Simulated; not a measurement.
# CH3GeSi at 2 levels of theory: results, times and hardware

CH3GeSi (SMILES [CH2]=[Ge]=[SiH+]) has 6 atoms, and is taken here with a charge of +1 and with spin multiplicity 1. A run at the r²SCAN-D4/def2-SVP level (79 basis functions) needed 1.2 s, on 2 threads of an Arm Neoverse V2.

Neighbour distances: Ge–Si 2.50 Å, Ge–C 1.84 Å, Si–H 1.50 Å, C–H 1.09 Å. Single points, run with an electronic-structure code. Each one ran with 2 threads of an Arm Neoverse V2.

| Method | Basis | Energy (hartree) | Wall time | Notes |
| --- | --- | --- | --- | --- |
| r²SCAN-D4 | def2-SVP (79 functions) | −2405.56064 | 1.2 s | no search from other starts |
| HF | STO-3G (35 functions) | −2376.19080 | 0.16 s |  |

No cost ratio is given, since the runs differ in settings.

The r²SCAN-D4/def2-SVP run was launched with `dft run input.yaml --threads 2 --pin off --max-ram 4350MiB --events-out events.jsonl --progress --plain --runs-dir runs`.

Times are wall-clock times, each measured once on a shared host, where other jobs can slow it. The program was a development build of December 2026, and later builds may differ in speed. Unless noted, its times include a search for a lower state from other starts. The results hold for the settings shown, and need not be converged.
